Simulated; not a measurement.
# The cost of calculations on ZrNi

The system is a crystal of composition ZrNi. A run at the r²SCAN level (4 atoms, 12×12×8 k mesh) finished in 23 s, on 1 thread of an Intel Xeon Platinum 8488C (Sapphire Rapids).

Cell: 4 atoms, space group P6_3/mmc, edges of 4.062, 4.062 and 4.982 Å, angles of 90°, 90° and 120°, 17.79 Å³ per atom. Single points with forces and stress, computed with an electronic-structure code. Settings: a 12×12×8 k mesh; no spin polarisation. Hardware for each run: 1 thread of an Intel Xeon Platinum 8488C (Sapphire Rapids).

| Method | Basis | Gap (eV) | Pressure (GPa) | Wall time | Notes |
| --- | --- | --- | --- | --- | --- |
| PBE | PAW, 420 eV | none | 0.0 | 54 s | also bands on a path, DOS, Bader charges, populations and fields on a grid |
| r²SCAN | PAW, 500 eV | none | −2.3 | 23 s |  |

No cost ratio is given, since the runs differ in settings.

The r²SCAN run was launched with `dft run input.yaml --threads 1 --pin off --max-ram 2560MiB --backend cpu --events-out ev --progress --plain --runs-dir out`.

Times are wall-clock times, each measured once on a shared host, where other jobs can slow it. The program was a development build of December 2026, and later builds may differ in speed. Results belong to these settings; their convergence is not shown here.
